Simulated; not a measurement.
What r²SCAN and CCSD(T) cost for C5H5ClF2

C5H5ClF2 (SMILES FC(F)(Cl)C1=CCC1) has 13 atoms, and is taken here as neutral and with spin multiplicity 1. A run at the CCSD(T)/def2-SVP level (141 basis functions) needed 33 s, on 4 threads of an Arm Neoverse V2.

Neighbour distances: C–Cl 1.82 Å, C–F 1.35 to 1.36 Å, C–C 1.35 to 1.57 Å, C–H 1.10 to 1.11 Å. Single points, computed with an electronic-structure code. Each run used 4 threads of an Arm Neoverse V2.

Method   Basis                       Energy (hartree)  Correlation energy (hartree)  Wall time  Notes
MP2      def2-TZVPP (329 functions)  −852.22788        −1.49354                      9.6 s      12 frozen orbitals
CCSD(T)  def2-SVP (141 functions)    −851.37566        −1.26102                      33 s       12 frozen orbitals

No cost ratio is given, since the runs differ in settings.

Another geometry was used too. Neighbour distances: C–Cl 1.81 Å, C–F 1.35 Å, C–C 1.33 to 1.55 Å, C–H 1.07 to 1.09 Å. Single point, computed with an electronic-structure code. Settings: def2-SVP (141 functions); no search from other starts. r²SCAN-D4 took 1.9 s on 4 threads of an Arm Neoverse V2. Result: energy −852.70679 hartree.

The CCSD(T)/def2-SVP run was launched with:
    dft run input.yaml --threads 4 --pin off --max-ram 7830MiB --events-out events.jsonl --progress --plain --runs-dir runs

Times are wall-clock times, each measured once on a host shared with other jobs, which makes it rough. The program was a development build of December 2026, and later builds may differ in speed. Unless noted, its times include a search for a lower state from other starts. Results belong to these settings; their convergence is not shown here.
